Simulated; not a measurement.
# How long does HSE06 take for SrCo2As2?

The system is a crystal of composition SrCo2As2. A run at the HSE06 level (5 atoms, 8×8×8 k mesh) needed 14 min, on 4 threads of an Intel Xeon at 2.7 GHz.

Starting cell: 5 atoms, space group I4/mmm, edges of 6.379 Å, angles of 143.6°, 143.6° and 52.4°, 18.15 Å³ per atom. Relaxations of cell and atoms, computed with an electronic-structure code. Settings: spin-polarised.

| Method | Basis | k mesh | Relaxed volume (Å³/atom) | Gap (eV) | Net moment (μB) | Wall time | Hardware | Notes |
| --- | --- | --- | --- | --- | --- | --- | --- | --- |
| PBE-D3(BJ) | PAW, 420 eV | 9×9×9 | 17.46 | none | 0.97 | 75 s | 2 threads, Intel Xeon 6975P-C (Granite Rapids) |  |
| RPBE | PAW, 420 eV | 9×9×9 | 18.98 | none | 1.11 | 1.9 min | 2 threads, Intel Xeon 6975P-C (Granite Rapids) |  |
| r²SCAN | PAW, 500 eV | 12×12×12 | 18.11 | none | 1.40 | 2.2 min | 4 threads, AMD EPYC 9R45 (Zen 5) | also populations and fields on a grid |

No ratio to PBE-D3(BJ) is drawn for r²SCAN, since the runs differ in hardware and settings.

Another cell: 5 atoms, space group I4/mmm, edges of 6.455 Å, angles of 144.2°, 144.2° and 51.6°, 18.35 Å³ per atom. Single points with forces, stress and populations, computed with an electronic-structure code. Settings: plane waves to 420 eV with PAW; spin-polarised.

| Method | k mesh | Gap (eV) | Pressure (GPa) | Largest force (eV/Å) | Net moment (μB) | Wall time | Hardware | Notes |
| --- | --- | --- | --- | --- | --- | --- | --- | --- |
| PBE | 14×14×14 | none | 0.0 | 0.001 | 1.04 | 2.2 min | 2 threads, Intel Xeon at 2.5 GHz (Skylake/Cascade Lake) | started from an earlier run; also field gradients |
| HSE06 | 8×8×8 | none | −2.7 | 0.913 | 1.67 | 14 min | 4 threads, Intel Xeon at 2.7 GHz |  |

No cost ratio is given, since the runs differ in hardware and settings.

The HSE06 run was launched with `dft run input.yaml --threads 4 --pin off --max-ram 10240MiB --backend cpu --events-out ev --progress --plain --runs-dir out`.

Each time is the wall time of a single run on a host shared with other jobs, which makes it rough. The times of the program are those of a development build of December 2026. With spin, its times can include a search for a lower state. Some runs may not have reached the lowest state. Results belong to these settings; their convergence is not shown here.
